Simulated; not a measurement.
B64P63 at 3 levels of theory: results, times and hardware

The system is a supercell of composition B64P63 with a charge of +2 per cell. A run at the HSE06 level (127 atoms, 1×1×1 shifted k mesh) took 81 s, on one NVIDIA H100 GPU and 4 threads of an AMD EPYC 7R13 (Zen 3), building on an earlier run. Every run below took under five minutes.

Cell: 127 atoms, edges of 12.864 Å, angles of 60°, 11.85 Å³ per atom. Single points with forces, run with an electronic-structure code. Settings: spin-polarised; total moment held. Hardware for each run: one NVIDIA H100 GPU and 4 threads of an AMD EPYC 7R13 (Zen 3).

Method  Basis                         k mesh         Gap (eV)  Largest force (eV/Å)  Net moment (μB)  Wall time  Notes
PBE     PAW (an earlier set), 420 eV  2×2×2 shifted  none      0.149                 1.00             40 s       started from an earlier run; also populations, field gradients and analysis of states
r²SCAN  PAW (an earlier set), 500 eV  2×2×2 shifted  none      0.153                 1.00             17 s
HSE06   PAW (an earlier set), 420 eV  1×1×1 shifted  –         0.089                 –                81 s       started from an earlier run; also populations, field gradients and analysis of states

No ratio to PBE is drawn for r²SCAN or HSE06, since the runs differ in settings. At one k point in this cell, the results of HSE06 may be off.

Times are wall-clock times, each measured once on a host shared with other jobs, which makes it rough. Other jobs may have used the GPU too. The times of the program are those of a development build of December 2026. With spin, its times can include a search for a lower state. Results belong to these settings; their convergence is not shown here.
